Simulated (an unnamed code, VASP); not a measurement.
# The cost of calculations on Cd3In11Sb11Te3

The system is an interface cell of composition Cd3In11Sb11Te3. A run at the HSE06 level (28 atoms, 4×3×1 k mesh) took 1.9 min in the unnamed code, on one NVIDIA H100 GPU and 4 threads of an AMD EPYC 7R13 (Zen 3).

Cell: 28 atoms, edges of 4.589, 6.489 and 32.372 Å, angles of 90°. Single points with forces, populations and analysis of states, computed with the unnamed code. Settings: a 4×3×1 k mesh; no spin polarisation. Each run used one NVIDIA H100 GPU and 4 threads of an AMD EPYC 7R13 (Zen 3).
- r²SCAN (plane waves to 500 eV with PAW): 12 s; gap 0.23 eV, largest force 0.057 eV/Å
- HSE06 (plane waves to 420 eV with PAW): 1.9 min; gap 0.49 eV, largest force 0.098 eV/Å

No ratio is drawn from the two times, since the runs differ in settings.

The cell is the same as above. Single point with forces and stress, computed with VASP 6.6.1. Settings: plane waves to 400 eV with PAW (Cd, In_d, Sb, Te); a 6×4×1 k mesh; no spin polarisation. PBEsol result: gap 0.06 eV, largest force 0.014 eV/Å.

The HSE06 run was launched with `dft run in.yaml --threads 4 --pin off --max-ram 42750MiB --runs-dir r --events-out ev --progress --plain --backend cuda --devices 0, --max-vram 37GiB`.

Each time is the wall time of a single run on a shared host, where other jobs can slow it. Other jobs may have used the GPU too. The times of the unnamed code are those of a development build of December 2026. Gaps lie between the cell's highest filled and lowest empty level on the k mesh. The results hold for the settings shown, and need not be converged.
